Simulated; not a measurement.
How long does PBE0 take for Sn4H7?

Sn4H7 has 11 atoms, and is taken here as neutral and with spin multiplicity 2. A run at the PBE0-D4/def2-TZVPD level (287 basis functions) finished in 42 s, on 4 threads of an Arm Neoverse V1. Every run below took under a minute.

Neighbour distances: Sn–Sn 2.86 to 2.94 Å, Sn–H 1.76 to 1.81 Å. Single points, computed with an electronic-structure code. Settings: def2-TZVPD (287 functions); unrestricted; no search from other starts; core potential. Each run used 4 threads of an Arm Neoverse V1.

Method   Energy (hartree)  Wall time  Notes
PBE-D4   −861.38190        11 s       started from an earlier run
B97M-V   −861.39488        41 s       started from an earlier run
PBE0-D4  −861.42023        42 s

No ratio to PBE-D4 is drawn for B97M-V or PBE0-D4, because of different settings or a start from an earlier run.

The PBE0-D4 run was launched with:
    dft run in.yaml --threads 4 --pin off --events-out ev --progress --plain --max-ram 4787MiB

Each time is the wall time of a single run on a shared host, where other jobs can slow it. The times of the program are those of a development build of December 2026. Results belong to these settings; their convergence is not shown here.
